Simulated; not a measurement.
# How long does PBE0 take for C7Ge?

C7Ge has 8 atoms, and is taken here as neutral and with spin multiplicity 1. A run at the PBE0-D3(BJ)/x2c-TZVPPall level (265 basis functions) took 36 s, on 4 threads of an Arm Neoverse V2. Every run below took under a minute.

Neighbour distances: Ge–C 2.02 Å, C–C 1.28 to 1.48 Å. Single points, run with an electronic-structure code. Settings: no search from other starts. Each one ran with 4 threads of an Arm Neoverse V2.
- BLYP-D4 (def2-TZVP, 265 functions; started from an earlier run): 3.0 s; energy −2343.49000 hartree
- PBE-D4 (def2-TZVP, 265 functions; started from an earlier run): 3.0 s; energy −2342.84244 hartree
- PBE0-D3(BJ) (x2c-TZVPPall, 265 functions; unrestricted; scalar-relativistic): 36 s; energy −2364.79792 hartree

No ratio to PBE-D4/def2-TZVP is drawn for PBE0-D3(BJ)/x2c-TZVPPall, since the runs differ in settings. ⟨S²⟩ of the unrestricted determinant reaches 1.04, against 0.00 for a pure spin state.

The PBE0-D3(BJ)/x2c-TZVPPall run was launched with `dft run in.yaml --threads 4 --pin off --events-out ev --progress --plain --max-ram 4787MiB`.

Each time is the wall time of a single run on a host shared with other jobs, which makes it rough. The program was a development build of December 2026, and later builds may differ in speed. Results belong to these settings; their convergence is not shown here.
